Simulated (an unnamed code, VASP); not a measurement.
What PBE and r²SCAN cost for CaSiS3

The system is a crystal of composition CaSiS3. A run at the r²SCAN+rVV10 level (5 atoms, 6×6×6 k mesh) needed 2.2 min in VASP, with 1 MPI rank on an Intel Xeon.

Cell: 5 atoms, space group Pm-3m, edges of 4.579 Å, angles of 90°, 19.20 Å³ per atom. Single points, run with VASP 6.6.1. Settings: no spin polarisation.

Method        Basis                       k mesh  Gap (eV)  Pressure (GPa)  Wall time  Hardware                                         Notes
PBE           PAW (Ca_sv, S, Si), 520 eV  4×4×4   none      2.0             11 s       1 MPI rank, Intel Xeon 6975P-C (Granite Rapids)  also fields on a grid
r²SCAN+rVV10  PAW (Ca_sv, S, Si), 550 eV  6×6×6   none      0.0             2.2 min    1 MPI rank, Intel Xeon

No cost ratio is given, since the runs differ in hardware and settings. The time of r²SCAN+rVV10 includes a first step with PBE, which took 25 s.

Starting cell: 5 atoms, space group Pm-3m, edges of 4.563 Å, angles of 90°, 19.00 Å³ per atom. Relaxation of cell and atoms, computed with the unnamed code. Settings: plane waves to 500 eV with PAW; a 6×6×6 k mesh; no spin polarisation; r²SCAN+rVV10. Result: relaxed volume 19.20 Å³/atom, no gap.

Each step of the r²SCAN+rVV10 (VASP) run was launched with:
    mpirun -np 1 vasp_std > vasp.out

Each time is the wall time of a single run on a host shared with other jobs, which makes it rough. Results belong to these settings; their convergence is not shown here.
